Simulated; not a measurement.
# What HF and r²SCAN cost for SiSbH2F

SiSbH2F (SMILES [F][SbH]#[SiH]) has 5 atoms, and is taken here as neutral and with spin multiplicity 1. A run at the r²SCAN-D4/def2-SVP level (68 basis functions) needed 1.7 s, on 1 thread of an Intel Xeon Platinum 8259CL (Cascade Lake).

Neighbour distances: Si–Sb 2.59 Å, Sb–F 2.05 Å, Sb–H 1.72 Å, Si–H 1.51 Å. Single points, run with an electronic-structure code. Each run used 1 thread of an Intel Xeon Platinum 8259CL (Cascade Lake).

| Method | Basis | Energy (hartree) | HOMO–LUMO gap (eV) | Wall time | Notes |
| --- | --- | --- | --- | --- | --- |
| r²SCAN-D4 | def2-SVP (68 functions) | −630.57371 | 1.48 | 1.7 s | no search from other starts; core potential |
| HF | STO-3G (43 functions) | −6636.07022 | – | 0.64 s |  |

No cost ratio is given, since the runs differ in settings.

The r²SCAN-D4/def2-SVP run was launched with `dft run input.yaml --threads 1 --pin off --max-ram 2610MiB --events-out events.jsonl --progress --plain --runs-dir runs`.

Times are wall-clock times, each measured once on a host shared with other jobs, which makes it rough. The program was a development build of December 2026, and later builds may differ in speed. Unless noted, its times include a search for a lower state from other starts. Results belong to these settings; their convergence is not shown here.
